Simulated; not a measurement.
# Ge2O2: results and run times by method

Ge2O2 has 4 atoms, and is taken here as neutral and with spin multiplicity 5, which need not be its ground state. A run at the RPA@PBE/def2-TZVP level (158 basis functions) finished in 3.5 s, on 4 threads of an Arm Neoverse V2, building on an earlier run. Every run below took under a minute.

Neighbour distances: Ge–Ge 2.92 Å, Ge–O 1.93 Å. Single points, run with an electronic-structure code. Settings: unrestricted; no search from other starts. Each one ran with 4 threads of an Arm Neoverse V2.

| Method | Basis | Energy (hartree) | Correlation energy (hartree) | Wall time | Notes |
| --- | --- | --- | --- | --- | --- |
| PBE-D4 | def2-TZVP (158 functions) | −4303.60847 | – | 2.1 s | started from an earlier run |
| revPBE-D4 | def2-TZVP (158 functions) | −4304.02828 | – | 2.1 s | started from an earlier run |
| r²SCAN-D4 | def2-TZVP (158 functions) | −4304.28521 | – | 5.5 s | started from an earlier run |
| HF | 6-31G (72 functions) | −4299.63002 | – | 1.4 s |  |
| CAM-B3LYP-D4 | def2-TZVP (158 functions) | −4304.55396 | – | 6.0 s | started from an earlier run |
| HSE06-D4 | def2-TZVP (158 functions) | −4303.67993 | – | 3.8 s | started from an earlier run |
| PBE0-D4 | def2-TZVP (158 functions) | −4303.68374 | – | 4.0 s | started from an earlier run |
| B2PLYP | def2-TZVP (158 functions) | −4303.53872 | – | 16 s | 20 frozen orbitals; started from an earlier run |
| MP2 | def2-TZVP (158 functions) | −4301.18336 | −0.77960 | 7.0 s | 20 frozen orbitals; started from an earlier run |
| RPA@PBE | def2-TZVP (158 functions) | −4301.65444 | −1.37155 | 3.5 s | 20 frozen orbitals; started from an earlier run |

No ratio to PBE-D4/def2-TZVP is drawn for the higher levels, because of a start from an earlier run.

The RPA@PBE/def2-TZVP run was launched with `dft run in.yaml --threads 4 --pin off --events-out ev --progress --plain --max-ram 3916MiB`.

Times are wall-clock times, each measured once on a host shared with other jobs, which makes it rough. The program was a development build of December 2026, and later builds may differ in speed. The results hold for the settings shown, and need not be converged.
